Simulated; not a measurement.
How long does r²SCAN take for ZnSi2ClF2?

ZnSi2ClF2 (SMILES F[Si][Zn][Si+](F)Cl) has 6 atoms, and is taken here with a charge of +1 and with spin multiplicity 1. A run at the r²SCAN-D4/def2-SVP level (113 basis functions) finished in 2.4 s, on 2 threads of an Intel Xeon Platinum 8259CL (Cascade Lake). Every run below took under ten seconds.

Neighbour distances: Zn–Si 2.40 to 2.70 Å, Si–Cl 1.97 Å, Si–F 1.59 to 1.66 Å. Single points, run with an electronic-structure code. Each run used 2 threads of an Intel Xeon Platinum 8259CL (Cascade Lake).

Method     Basis                     Energy (hartree)  HOMO–LUMO gap (eV)  Wall time  Notes
r²SCAN-D4  def2-SVP (113 functions)  −3017.15062       2.09                2.4 s      no search from other starts
HF         STO-3G (55 functions)     −2978.99029       –                   3.9 s

No cost ratio is given, since the runs differ in settings.

The r²SCAN-D4/def2-SVP run was launched with:
    dft run input.yaml --threads 2 --pin off --max-ram 4350MiB --events-out events.jsonl --progress --plain --runs-dir runs

Each time is the wall time of a single run on a shared host, where other jobs can slow it. The times of the program are those of a development build of December 2026. Unless noted, its times include a search for a lower state from other starts. Results belong to these settings; their convergence is not shown here.
